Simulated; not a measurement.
# C2H8GeSi: results and run times by method

C2H8GeSi has 12 atoms, and is taken here with a charge of +1 and with spin multiplicity 2. A run at the PBE-QIDH/def2-mTZVPP level (141 basis functions) needed 11 s, on 4 threads of an Intel Xeon Platinum 8559C (Emerald Rapids).

Neighbour distances include: Ge–C 1.94 Å, Si–C 1.86 Å, C–C 1.33 Å, Ge–H 1.54 Å. Single points with forces, run with an electronic-structure code. Settings: unrestricted. Each one ran with 4 threads of an Intel Xeon Platinum 8559C (Emerald Rapids).
- RPBE (aug-pcseg-2, 385 functions; density fitting): 17 s; energy −2447.09284 hartree
- PBE-QIDH (def2-mTZVPP, 141 functions; 16 frozen orbitals): 11 s; energy −2446.18042 hartree

No ratio is drawn from the two times, since the runs differ in settings.

The PBE-QIDH/def2-mTZVPP run was launched with `dft run in.yaml --threads 4 --pin off --events-out ev --progress --plain --max-ram 10444MiB`.

Times are wall-clock times, each measured once on a host shared with other jobs, which makes it rough. The times of the program are those of a development build of December 2026. Unless noted, its times include a search for a lower state from other starts. The results hold for the settings shown, and need not be converged.
